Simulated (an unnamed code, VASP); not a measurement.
# SrMoO4: results and run times by method

The system is a periodic cell of composition SrMoO4. A relaxation of the atoms at the r²SCAN level (24 atoms, 2×2×2 shifted k mesh) took 17 s in the unnamed code, on 8 threads of an Intel Xeon Platinum 8488C (Sapphire Rapids).

Starting cell: 24 atoms, space group P1, edges of 7.110, 7.110 and 7.654 Å, angles of 90°, 90° and 114.9°, 14.63 Å³ per atom. Relaxation of the atoms, run with the unnamed code. Settings: plane waves to 500 eV with PAW; a 2×2×2 shifted k mesh; no spin polarisation. r²SCAN took 17 s on 8 threads of an Intel Xeon Platinum 8488C (Sapphire Rapids). Result: gap 4.35 eV.

Another cell: 24 atoms, space group I4_1/a, edges of 7.215, 7.215 and 7.724 Å, angles of 90°, 90° and 115.3°, 15.15 Å³ per atom. Single point with forces and stress, run with VASP 6.6.1. Settings: plane waves to 600 eV with PAW (Mo_sv, O, Sr_sv); a 2×2×2 shifted k mesh; no spin polarisation. PBE result: gap 3.90 eV, pressure 0.3 GPa, largest force 0.066 eV/Å.

The r²SCAN run was launched with `dft run input.yaml --threads 8 --pin off --max-ram 14336MiB --backend cpu --events-out ev --progress --plain --runs-dir out`.

Each time is the wall time of a single run on a shared host, where other jobs can slow it. The times of the unnamed code are those of a development build of December 2026. Gaps are read on the k mesh, which can miss the band edges. Results belong to these settings; their convergence is not shown here.
